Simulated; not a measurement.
# CH4AlNO at 2 levels of theory: results, times and hardware

CH4AlNO has 8 atoms, and is taken here with a charge of −1 and with spin multiplicity 2. A run at the PBE0-D3(BJ)-ATM/ANO-RCC-VTZP level (180 basis functions) finished in 2.7 min, on 2 threads of an AMD EPYC 7B13 (Zen 3). Every run below took under five minutes.

Neighbour distances include: Al–C 1.79 Å, C–O 1.14 Å, C–N 1.49 Å, Al–H 1.65 to 1.66 Å. No bond of normal length joins CH3AlNO and H, which come within 1.35 Å. The geometry need not be a minimum. Single point, run with an electronic-structure code. Settings: STO-3G (28 functions); unrestricted. r²SCANh took 1.8 s on 2 threads of an AMD EPYC 7B13 (Zen 3). Result: energy −406.99711 hartree.

Another geometry was used too. Neighbour distances include: Al–C 2.24 Å, C–O 1.04 Å, C–N 1.39 Å, Al–H 1.40 to 1.45 Å. The geometry need not be a minimum. Single point with forces, computed with an electronic-structure code. Settings: ANO-RCC-VTZP (180 functions); unrestricted. PBE0-D3(BJ)-ATM took 2.7 min on 2 threads of an AMD EPYC 7B13 (Zen 3). Result: energy −413.13931 hartree.

The PBE0-D3(BJ)-ATM/ANO-RCC-VTZP run was launched with `dft run in.yaml --threads 2 --pin off --events-out ev --progress --plain --max-ram 4352MiB`.

Times are wall-clock times, each measured once on a shared host, where other jobs can slow it. The times of the program are those of a development build of December 2026. Unless noted, its times include a search for a lower state from other starts. The results hold for the settings shown, and need not be converged.
